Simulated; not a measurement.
# What PBE and HSE06 cost for YAuO2

The system is a crystal of composition YAuO2. A run at the HSE06 level (4 atoms, 6×6×6 k mesh) needed 2.7 min, on 1 thread of an Arm Neoverse V1. Every run below took under five minutes.

Cell: 4 atoms, space group R-3m, edges of 6.399 Å, angles of 32.5°, 16.83 Å³ per atom. Single points, computed with an electronic-structure code. Settings: plane waves to 420 eV with PAW; a 6×6×6 k mesh; no spin polarisation. Each one ran with 1 thread of an Arm Neoverse V1.

| Method | Gap (eV) | Pressure (GPa) | Largest force (eV/Å) | Wall time | Notes |
| --- | --- | --- | --- | --- | --- |
| PBE | 2.69 | – | – | 4.2 s | started from an earlier run; also analysis of states |
| PBEsol | 2.62 | −4.8 | 0.131 | 42 s | also forces, stress, bands on a path, DOS, Bader charges, populations and fields on a grid |
| HSE06 | 3.67 | −2.7 | 0.146 | 2.7 min | also forces, stress, DOS, populations and fields on a grid |

No ratio to PBE is drawn for HSE06, since the runs differ in settings. The gap is 0.98 eV wider with HSE06 than with PBE.

The HSE06 run was launched with `dft run input.yaml --threads 1 --pin off --max-ram 2560MiB --backend cpu --events-out ev --progress --plain --runs-dir out`.

Times are wall-clock times, each measured once on a host shared with other jobs, which makes it rough. The times of the program are those of a development build of December 2026. Gaps are read on the k mesh, which can miss the band edges. Results belong to these settings; their convergence is not shown here.
